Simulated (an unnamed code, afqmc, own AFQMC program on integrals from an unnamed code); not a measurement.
What PBE and CCSD(T) cost for AuSiH3

AuSiH3 has 5 atoms, and is taken here with a charge of +1 and with spin multiplicity 2. A run at the CCSD(T)/def2-QZVPP level (248 basis functions) took 30 s in the unnamed code, on one NVIDIA H100 GPU and 1 thread of an AMD EPYC 7R13 (Zen 3).

Neighbour distances: Au–Si 2.29 Å, Si–H 1.49 Å. Single points, computed with the unnamed code. Settings: unrestricted; core potential.

Method    Basis                       Energy (hartree)  Correlation energy (hartree)  Wall time  Hardware                                           Notes
PBE       def2-TZVP (95 functions)    −426.58748        –                             13 s       1 thread, AMD EPYC 7R13 (Zen 3)
r²SCAN    def2-TZVP (95 functions)    −426.73180        –                             19 s       1 thread, AMD EPYC 7R13 (Zen 3)
B3LYP     def2-TZVP (95 functions)    −426.77799        –                             3.6 s      1 thread, AMD EPYC 7R13 (Zen 3)
PBE0      def2-TZVP (95 functions)    −426.57341        –                             2.6 s      1 thread, AMD EPYC 7R13 (Zen 3)
ωB97M-V   def2-TZVP (95 functions)    −426.58414        –                             13 s       1 thread, AMD EPYC 7R13 (Zen 3)
B2PLYP    def2-TZVP (95 functions)    −426.34492        –                             4.2 s      1 thread, AMD EPYC 7R13 (Zen 3)                    9 frozen orbitals
CCSD(T)   def2-TZVPP (140 functions)  −425.69179        −0.50322                      16 s       1 × NVIDIA H100 + 1 thread, AMD EPYC 7R13 (Zen 3)  9 frozen orbitals
CCSD(T)   def2-QZVPP (248 functions)  −425.73119        −0.53205                      30 s       1 × NVIDIA H100 + 1 thread, AMD EPYC 7R13 (Zen 3)  9 frozen orbitals
CCSDT(Q)  def2-SVP (65 functions)     −425.44432        −0.37078                      26 s       1 × NVIDIA H100 + 1 thread, AMD EPYC 7R13 (Zen 3)  9 frozen orbitals

No ratio to PBE/def2-TZVP is drawn for the higher levels, because of different hardware or settings or searches for a lower state.

The geometry is the same as above. Single point, run with afqmc (an in-house AFQMC program). Settings: def2-SVP (65 functions); unrestricted; 17 correlated electrons; integrals made beforehand. AFQMC/HF (phaseless, with the HF trial state; statistical error 1.18 millihartree) result: energy −425.44637 hartree.

The CCSD(T)/def2-QZVPP run was launched with:
    dft run in.yaml --threads 1 --pin off --events-out ev --progress --plain --max-ram 16896MiB --backend cuda --devices 0, --max-vram 18GiB

Each time is the wall time of a single run on a host shared with other jobs, which makes it rough. Other jobs may have used the GPU too. The unnamed code was a development build of December 2026, and later builds may differ in speed. Unless noted, its times include a search for a lower state from other starts. Results belong to these settings; their convergence is not shown here.
